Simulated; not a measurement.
# Timings for CH2Li: PBE, CCSD(T) and more

CH2Li has 4 atoms, and is taken here with a charge of +1 and with spin multiplicity 1. A run at the CCSD(T)/def2-QZVPP level (152 basis functions) finished in 9.0 s, on 1 thread of an Arm Neoverse V1. Every run below took under a minute.

Neighbour distances: Li–C 1.91 Å, C–H 1.10 Å. Single points, run with an electronic-structure code. Hardware for each run: 1 thread of an Arm Neoverse V1.

| Method | Basis | Energy (hartree) | Correlation energy (hartree) | Wall time | Notes |
| --- | --- | --- | --- | --- | --- |
| BLYP | def2-QZVPP (152 functions) | −46.46705 | – | 11 s | unrestricted |
| PBE | def2-QZVPP (152 functions) | −46.39726 | – | 7.0 s | unrestricted |
| B97M-V | def2-QZVPP (152 functions) | −46.51547 | – | 24 s | unrestricted |
| r²SCAN | def2-QZVPP (152 functions) | −46.45278 | – | 16 s | unrestricted |
| HF | def2-QZVPP (152 functions) | −46.19225 | – | 3.5 s | unrestricted |
| B3LYP | def2-QZVPP (152 functions) | −46.49851 | – | 13 s | unrestricted |
| PBE0 | def2-QZVPP (152 functions) | −46.41214 | – | 10 s | unrestricted |
| ωB97M-V | def2-QZVPP (152 functions) | −46.45826 | – | 20 s | unrestricted |
| B2PLYP | def2-QZVPP (152 functions) | −46.43802 | – | 14 s | 2 frozen orbitals; unrestricted |
| MP2 | 6-31G* (34 functions) | −46.26437 | −0.09411 | 0.30 s | 2 frozen orbitals; unrestricted; also forces |
| RPA@PBE | 6-31G (22 functions) | −46.28796 | −0.13585 | 1.7 s | 2 frozen orbitals; unrestricted |
| CCSD(T) | def2-QZVPP (152 functions) | −46.36030 | −0.17126 | 9.0 s | 2 frozen orbitals |
| CCSDT(Q) | 6-31G (22 functions) | −46.23934 | −0.08489 | 0.51 s | 2 frozen orbitals |
| CCSDTQ | 6-31G (22 functions) | −46.23936 | −0.08490 | 4.5 s | 2 frozen orbitals |
| full CI | 6-31G (22 functions) | −46.23936 | – | 1.5 s | 2 frozen orbitals |

No ratio to PBE/def2-QZVPP is drawn for the higher levels, because of different settings or searches for a lower state. ⟨S²⟩ of the unrestricted determinant reaches 0.39, against 0.00 for a pure spin state.

The CCSD(T)/def2-QZVPP run was launched with `dft run in.yaml --threads 1 --pin off --events-out ev --progress --plain --max-ram 2393MiB`.

Each time is the wall time of a single run on a host shared with other jobs, which makes it rough. The times of the program are those of a development build of December 2026. Unless noted, its times include a search for a lower state from other starts. Results belong to these settings; their convergence is not shown here.
